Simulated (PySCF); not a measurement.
# Timings for C4H9OPSe: LDA and PBE0

C4H9OPSe (SMILES [Se]=[PH]1CCOCC1) has 16 atoms, and is taken here as neutral and with spin multiplicity 1. An NMR calculation at the PBE0/pcSseg-1 level (195 basis functions) finished in 84 s in PySCF, on 1 thread of an AMD EPYC 7571. Every run below took under five minutes.

Neighbour distances include: P–Se 2.08 Å, C–P 1.84 Å, C–O 1.41 Å, C–C 1.53 Å. NMR calculations, computed with PySCF 2.14.0 (with in-house routines). Settings: density fitting. Each run used 1 thread of an AMD EPYC 7571.
- LDA (def2-SVP, 165 functions): 54 s; mean C shielding 144.6 ppm, mean H shielding 27.72 ppm, HOMO–LUMO gap 4.74 eV
- PBE0 (pcSseg-1, 195 functions; also fields on a grid): 84 s; mean C shielding 137.4 ppm, mean H shielding 28.15 ppm, HOMO–LUMO gap 6.64 eV

No ratio is drawn from the two times, since the runs differ in settings.

Each time is the wall time of a single run on a shared host, where other jobs can slow it. Results belong to these settings; their convergence is not shown here.
